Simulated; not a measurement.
# CH4B5O: results and run times by method

CH4B5O has 11 atoms, and is taken here with a charge of −1 and with spin multiplicity 1. A run at the CCSD(T)/def2-SVPD level (175 basis functions) finished in 26 s, on 4 threads of an AMD EPYC 9B14, building on an earlier run. Every run below took under a minute.

Neighbour distances: C–O 1.17 Å, B–C 1.42 Å, B–B 1.67 to 1.83 Å, B–H 1.20 to 1.21 Å. Single points, run with an electronic-structure code. Settings: no search from other starts. Each run used 4 threads of an AMD EPYC 9B14.

| Method | Basis | Energy (hartree) | Correlation energy (hartree) | HOMO–LUMO gap (eV) | Wall time | Notes |
| --- | --- | --- | --- | --- | --- | --- |
| PBE-D4 | def2-TZVPD (298 functions) | −239.80148 | – | 3.07 | 2.8 s | started from an earlier run; also forces |
| revPBE-D4 | def2-TZVPD (298 functions) | −240.09023 | – | 3.08 | 2.4 s | started from an earlier run |
| r²SCAN-D4 | def2-TZVPD (298 functions) | −239.97868 | – | 3.34 | 4.0 s | started from an earlier run |
| HF | STO-3G (39 functions) | −235.24738 | – | 10.70 | 0.15 s |  |
| BHLYP-D4 | def2-TZVPD (298 functions) | −239.96009 | – | 6.13 | 3.3 s | started from an earlier run |
| CAM-B3LYP-D4 | def2-TZVPD (298 functions) | −239.95563 | – | 6.61 | 4.0 s | started from an earlier run |
| PBE0-D4 | def2-TZVPD (298 functions) | −239.81461 | – | 4.72 | 3.2 s | started from an earlier run |
| MP2 | def2-TZVPD (298 functions) | −239.45787 | −0.95656 | – | 4.2 s | 7 frozen orbitals; started from an earlier run |
| CCSD(T) | def2-SVPD (175 functions) | −239.14351 | −0.89818 | – | 26 s | 7 frozen orbitals; started from an earlier run |

No ratio to PBE-D4/def2-TZVPD is drawn for the higher levels, since the runs differ in settings.

The CCSD(T)/def2-SVPD run was launched with `dft run in.yaml --threads 4 --pin off --events-out ev --progress --plain --max-ram 4787MiB`.

Times are wall-clock times, each measured once on a shared host, where other jobs can slow it. The times of the program are those of a development build of December 2026. The results hold for the settings shown, and need not be converged.
